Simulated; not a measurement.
# Ge13H20 at 2 levels of theory: results, times and hardware

Ge13H20 has 33 atoms, and is taken here as neutral and with spin multiplicity 3, which need not be its ground state. A run at the PBE0-D4/def2-TZVP level (744 basis functions) took 52 s, on one NVIDIA H100 GPU and 4 threads of an AMD EPYC 7R13 (Zen 3). Every run below took under a minute.

Neighbour distances: Ge–Ge 2.44 to 2.45 Å, Ge–H 1.56 Å. Single points, run with an electronic-structure code. Settings: def2-TZVP (744 functions); unrestricted; no search from other starts; density fitting. Each run used one NVIDIA H100 GPU and 4 threads of an AMD EPYC 7R13 (Zen 3).

| Method | Energy (hartree) | Wall time | Notes |
| --- | --- | --- | --- |
| PBE-D4 | −27009.11320 | 33 s | started from an earlier run |
| PBE0-D4 | −27009.81882 | 52 s |  |

No cost ratio is given, since the runs differ in settings.

The PBE0-D4 run was launched with `dft run in.yaml --threads 4 --pin off --events-out ev --progress --plain --max-ram 66560MiB --backend cuda --devices 0, --max-vram 37GiB`.

Times are wall-clock times, each measured once on a shared host, where other jobs can slow it. Other jobs may have used the GPU too. The times of the program are those of a development build of December 2026. The results hold for the settings shown, and need not be converged.
